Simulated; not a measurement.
How long does CCSD(T) take for C2H6MoOS?

C2H6MoOS has 11 atoms, and is taken here as neutral and with spin multiplicity 1. A run at the CCSD(T)/def2-SVP level (121 basis functions) finished in 69 s, on 2 threads of an Arm Neoverse V1. Every run below took under five minutes.

Neighbour distances include: Mo–S 2.09 Å, Mo–O 1.82 Å, Mo–C 2.01 Å, C–O 1.40 Å. Single points, run with an electronic-structure code. Settings: core potential. Each run used 2 threads of an Arm Neoverse V1.

Method   Basis                       Energy (hartree)  Correlation energy (hartree)  Wall time  Notes
MP2      def2-TZVPP (275 functions)  −620.52334        −1.30565                      31 s       8 frozen orbitals
CCSD(T)  def2-SVP (121 functions)    −619.91423        −1.04264                      69 s       8 frozen orbitals

No cost ratio is given, since the runs differ in settings.

The CCSD(T)/def2-SVP run was launched with:
    dft run input.yaml --threads 2 --pin off --max-ram 5220MiB --events-out events.jsonl --progress --plain --runs-dir runs

Times are wall-clock times, each measured once on a host shared with other jobs, which makes it rough. The times of the program are those of a development build of December 2026. Unless noted, its times include a search for a lower state from other starts. The results hold for the settings shown, and need not be converged.
